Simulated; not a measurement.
# How long does r²SCAN take for NaSi2OCl2?

NaSi2OCl2 (SMILES O1[Si]2[Cl]->[Na]23<-[Cl][Si]13) has 6 atoms, and is taken here as neutral and with spin multiplicity 2. A run at the r²SCAN-D4/def2-SVP level (101 basis functions) needed 6.3 s, on 2 threads of an Arm Neoverse V1. Every run below took under ten seconds.

Neighbour distances: Si–Cl 2.13 Å, Na–Cl 2.64 to 2.66 Å, Na–Si 2.78 Å, Si–O 1.64 Å. Single points, run with an electronic-structure code. Settings: unrestricted. Each run used 2 threads of an Arm Neoverse V1.
- r²SCAN-D4 (def2-SVP, 101 functions; no search from other starts): 6.3 s; energy −1736.27472 hartree
- HF (STO-3G, 50 functions): 1.9 s; energy −1714.18299 hartree

No cost ratio is given, since the runs differ in settings.

The r²SCAN-D4/def2-SVP run was launched with `dft run input.yaml --threads 2 --pin off --max-ram 4350MiB --events-out events.jsonl --progress --plain --runs-dir runs`.

Each time is the wall time of a single run on a shared host, where other jobs can slow it. The program was a development build of December 2026, and later builds may differ in speed. Unless noted, its times include a search for a lower state from other starts. Results belong to these settings; their convergence is not shown here.
